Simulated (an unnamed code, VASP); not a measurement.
# How long does r²SCAN take for AlOI?

The system is a crystal of composition AlOI. A relaxation of cell and atoms at the r²SCAN+rVV10 level (6 atoms, 6×6×4 k mesh) finished in 84 min in VASP, with 1 MPI rank on an Intel Xeon.

Starting cell: 6 atoms, space group Pmmn, edges of 3.496, 3.647 and 9.086 Å, angles of 90°, 19.31 Å³ per atom. Relaxation of cell and atoms, run with VASP 6.6.1. Settings: plane waves to 660 eV with PAW (Al, I, O); a 6×6×4 k mesh; no spin polarisation. r²SCAN+rVV10 took 84 min with 1 MPI rank on an Intel Xeon. Result: relaxed volume 19.08 Å³/atom, gap 2.77 eV.

The time of r²SCAN+rVV10 includes a first relaxation with PBE, which took 23 min.

Starting cell: 6 atoms, edges of 3.445, 3.686 and 8.910 Å, angles of 89.2°, 90° and 89.6°, 18.86 Å³ per atom. Relaxation of cell and atoms, computed with the unnamed code. Settings: plane waves to 420 eV with PAW; a 6×6×2 k mesh; no spin polarisation; PBEsol. Result: relaxed volume 19.24 Å³/atom, gap 2.11 eV.

Each step of the r²SCAN+rVV10 run was launched with `mpirun -np 1 vasp_std > vasp.out`.

Times are wall-clock times, each measured once on a shared host, where other jobs can slow it. The unnamed code was a development build of December 2026. Gaps are read on the k mesh, which can miss the band edges. The results hold for the settings shown, and need not be converged.
